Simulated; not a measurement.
# C4H2Cl2O2: results and run times by method

C4H2Cl2O2 (SMILES O=C(Cl)C=CC(=O)Cl) has 10 atoms, and is taken here as neutral and with spin multiplicity 3, which need not be its ground state. A run at the PBE0/def2-SVPD level (196 basis functions) needed 21 s, on 2 threads of an Intel Xeon at 2.7 GHz.

Neighbour distances: C–Cl 1.79 Å, C–O 1.19 Å, C–C 1.34 to 1.49 Å, C–H 1.09 Å. Single point, run with an electronic-structure code. Settings: def2-SVPD (196 functions); unrestricted. PBE0 took 21 s on 2 threads of an Intel Xeon at 2.7 GHz. Result: energy −1223.22896 hartree.

Another geometry was used too. Neighbour distances: C–Cl 1.76 Å, C–O 1.19 Å, C–C 1.34 to 1.47 Å, C–H 1.08 Å. Single point, computed with an electronic-structure code. Settings: def2-SVP (130 functions); unrestricted; no search from other starts. r²SCAN-D4 took 6.6 s on 2 threads of an Intel Xeon at 2.7 GHz. Result: energy −1223.62552 hartree.

The PBE0/def2-SVPD run was launched with `dft run input.yaml --threads 2 --pin off --max-ram 4350MiB --events-out events.jsonl --progress --plain --runs-dir runs`.

Times are wall-clock times, each measured once on a shared host, where other jobs can slow it. The program was a development build of December 2026, and later builds may differ in speed. Unless noted, its times include a search for a lower state from other starts. Results belong to these settings; their convergence is not shown here.
